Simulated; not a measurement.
# How long does CCSD(T) take for CHI3?

CHI3 has 5 atoms, and is taken here as neutral and with spin multiplicity 3, which need not be its ground state. A run at the CCSD(T)/def2-SVP level (97 basis functions) needed 2.6 min, on 1 thread of an Arm Neoverse V2. Every run below took under five minutes.

Neighbour distances: I–I 3.38 Å, C–I 2.06 to 2.10 Å, C–H 1.10 Å. Single points, computed with an electronic-structure code. Settings: unrestricted; core potential. Each run used 1 thread of an Arm Neoverse V2.
- MP2 (def2-TZVPP, 195 functions; 13 frozen orbitals): 83 s; energy −929.99129 hartree, correlation energy −1.61219 hartree
- CCSD(T) (def2-SVP, 97 functions; 13 frozen orbitals): 2.6 min; energy −928.80725 hartree, correlation energy −0.50606 hartree

No ratio is drawn from the two times, since the runs differ in settings.

The CCSD(T)/def2-SVP run was launched with `dft run input.yaml --threads 1 --pin off --max-ram 2610MiB --events-out events.jsonl --progress --plain --runs-dir runs`.

Times are wall-clock times, each measured once on a host shared with other jobs, which makes it rough. The program was a development build of December 2026, and later builds may differ in speed. Unless noted, its times include a search for a lower state from other starts. The results hold for the settings shown, and need not be converged.
